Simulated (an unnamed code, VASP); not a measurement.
# How long does HSE06 take for Cd3Te3?

The system is an interface cell of composition Cd3Te3. A run at the HSE06 level (6 atoms, 4×4×2 k mesh) finished in 16 min in VASP, with 4 MPI ranks on an Intel Xeon Platinum 8375C (Ice Lake).

Cell: 6 atoms, edges of 4.603, 4.603 and 11.207 Å, angles of 90°, 90° and 120°. Single points with forces and stress, computed with VASP 6.6.1. Settings: no spin polarisation.

| Method | Basis | k mesh | Gap (eV) | Largest force (eV/Å) | Wall time | Hardware |
| --- | --- | --- | --- | --- | --- | --- |
| PBEsol | PAW (Cd, Te), 400 eV | 6×6×3 | 0.62 | 0.000 | 91 s | 1 MPI rank, Intel Xeon Platinum 8259CL (Cascade Lake) |
| r²SCAN | PAW (Cd, Te), 440 eV | 4×4×2 | 1.22 | 0.012 | 4.1 min | 1 MPI rank, Intel Xeon Platinum 8488C (Sapphire Rapids) |
| HSE06 | PAW (Cd, Te), 400 eV | 4×4×2 | 1.50 | 0.011 | 16 min | 4 MPI ranks, Intel Xeon Platinum 8375C (Ice Lake) |

No ratio to PBEsol is drawn for r²SCAN or HSE06, since the runs differ in hardware and settings. The times of r²SCAN and HSE06 include a first step with PBE, which took 67 s and 19 s.

Another structure of this composition: 6 atoms, edges of 4.289, 4.289 and 11.867 Å, angles of 90°, 90° and 120°. Single points with forces, populations and analysis of states, run with the unnamed code. Settings: a 4×4×2 k mesh.

| Method | Basis | Gap (eV) | Largest force (eV/Å) | Hardware | Notes |
| --- | --- | --- | --- | --- | --- |
| r²SCAN | PAW, 500 eV | 0.90 | 0.073 | 7 threads, Arm Neoverse V2 | no spin polarisation |
| HSE06 | PAW, 420 eV | 1.27 | 0.047 | 7 threads, Arm Neoverse V2 | no spin polarisation |
| HSE06+SOC | PAW, 420 eV | 0.95 | 0.047 | 1 × NVIDIA GB300 + 8 threads, Arm Neoverse V2 | noncollinear spin |

No ratio to r²SCAN is drawn for HSE06 or HSE06+SOC, since the runs differ in hardware or settings.

Each step of the HSE06 (VASP) run was launched with `mpirun -np 4 vasp_std > vasp.out`.

Times are wall-clock times, each measured once on a shared host, where other jobs can slow it. Gaps lie between the cell's highest filled and lowest empty level on the k mesh. The results hold for the settings shown, and need not be converged.
